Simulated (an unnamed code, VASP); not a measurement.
# Cr2FeO4: results and run times by method

The system is a crystal of composition Cr2FeO4. A run at the r²SCAN level (14 atoms, 5×5×5 k mesh) finished in 12 min in VASP, with 1 MPI rank on an Intel Xeon Platinum 8488C (Sapphire Rapids).

Starting cell: 14 atoms, space group Fd-3m, edges of 5.923 Å, angles of 60°, 10.50 Å³ per atom. Relaxation of the atoms, run with the unnamed code. Further output: populations. Settings: plane waves to 420 eV with PAW; a 4×4×4 k mesh; spin-polarised; started from an earlier run; PBE+U (U = 3.7 eV on Cr, 4 eV on Fe). Result: gap 2.61 eV, net moment 20.00 μB.

Another cell: 14 atoms, space group Fd-3m, edges of 5.994 Å, angles of 60°, 10.88 Å³ per atom. Single point with forces and stress, computed with VASP 6.6.1. Settings: plane waves to 660 eV with PAW (Cr_pv, Fe, O); a 5×5×5 k mesh; no spin polarisation. r²SCAN took 12 min with 1 MPI rank on an Intel Xeon Platinum 8488C (Sapphire Rapids). Result: no gap, pressure −24.5 GPa, largest force 1.076 eV/Å.

The forces show that the atoms are well away from equilibrium. The time of r²SCAN includes a first step with PBE, which took 3.3 min.

Each step of the r²SCAN run was launched with `mpirun -np 1 vasp_std > vasp.out`.

Each time is the wall time of a single run on a host shared with other jobs, which makes it rough. Gaps are read on the k mesh, which can miss the band edges. The results hold for the settings shown, and need not be converged.
